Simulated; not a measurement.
# C2H7BFNS: results and run times by method

C2H7BFNS (SMILES CB(S)C(N)F) has 13 atoms, and is taken here as neutral and with spin multiplicity 1. A run at the CCSD(T)/def2-TZVPP level (295 basis functions) took 19 s, on one NVIDIA H100 GPU and 2 threads of an AMD EPYC 7R13 (Zen 3). Every run below took under a minute.

Neighbour distances include: B–S 1.78 Å, C–F 1.42 Å, C–N 1.41 Å, B–C 1.56 to 1.60 Å. Single points, computed with an electronic-structure code. Hardware for each run: one NVIDIA H100 GPU and 2 threads of an AMD EPYC 7R13 (Zen 3).

| Method | Basis | Energy (hartree) | Correlation energy (hartree) | HOMO–LUMO gap (eV) | Dipole (D) | Wall time | Notes |
| --- | --- | --- | --- | --- | --- | --- | --- |
| PBE-D4 | def2-TZVPP (295 functions) | −657.75223 | – | 4.68 | 1.26 | 8.5 s | also forces |
| r²SCAN-D4 | def2-TZVPP (295 functions) | −658.06450 | – | 5.32 | 1.26 | 8.0 s | also forces |
| B3LYP-D4 | def2-TZVPP (295 functions) | −658.26941 | – | 6.68 | 1.26 | 8.5 s | also forces |
| PBE0-D4 | def2-TZVPP (295 functions) | −657.80502 | – | 7.13 | – | 7.5 s |  |
| ωB97X-V | def2-TZVPP (295 functions) | −658.08819 | – | 11.71 | – | 9.0 s |  |
| B2PLYP | def2-TZVPP (295 functions) | −657.89965 | – | – | – | 13 s | 10 frozen orbitals |
| MP2 | def2-QZVPP (565 functions) | −657.26358 | −1.16871 | – | – | 14 s | 10 frozen orbitals |
| CCSD(T) | def2-TZVPP (295 functions) | −657.25313 | −1.18073 | – | – | 19 s | 10 frozen orbitals |

No ratio to PBE-D4/def2-TZVPP is drawn for the higher levels, because of different settings or a GPU on a shared host.

The CCSD(T)/def2-TZVPP run was launched with `dft run in.yaml --threads 2 --pin off --events-out ev --progress --plain --max-ram 32768MiB --backend cuda --devices 0, --max-vram 18GiB`.

Times are wall-clock times, each measured once on a host shared with other jobs, which makes it rough. Other jobs may have used the GPU too. The times of the program are those of a development build of December 2026. Unless noted, its times include a search for a lower state from other starts. The results hold for the settings shown, and need not be converged.
